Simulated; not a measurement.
# What PBE0 and CCSD(T) cost for CH8NSi2

CH8NSi2 has 12 atoms, and is taken here with a charge of +1 and with spin multiplicity 1. A run at the CCSD(T)/def2-SVP level (104 basis functions) needed 5.7 s, on 2 threads of an Arm Neoverse V1. Every run below took under ten seconds.

Neighbour distances include: Si–Si 2.72 Å, Si–N 1.92 Å, Si–C 1.88 Å, Si–H 1.48 Å. Single points, run with an electronic-structure code. Each run used 2 threads of an Arm Neoverse V1.
- PBE0 (def2-TZVPD, 232 functions; also forces): 8.7 s; energy −676.15056 hartree, HOMO–LUMO gap 7.78 eV
- MP2 (def2-TZVPP, 258 functions; 12 frozen orbitals): 5.7 s; energy −675.34714 hartree, correlation energy −0.61916 hartree
- CCSD(T) (def2-SVP, 104 functions; 12 frozen orbitals): 5.7 s; energy −674.98205 hartree, correlation energy −0.57292 hartree

No ratio to PBE0/def2-TZVPD is drawn for MP2/def2-TZVPP or CCSD(T)/def2-SVP, since the runs differ in settings.

The CCSD(T)/def2-SVP run was launched with `dft run input.yaml --threads 2 --pin off --max-ram 4350MiB --events-out events.jsonl --progress --plain --runs-dir runs`.

Each time is the wall time of a single run on a host shared with other jobs, which makes it rough. The program was a development build of December 2026, and later builds may differ in speed. Unless noted, its times include a search for a lower state from other starts. The results hold for the settings shown, and need not be converged.
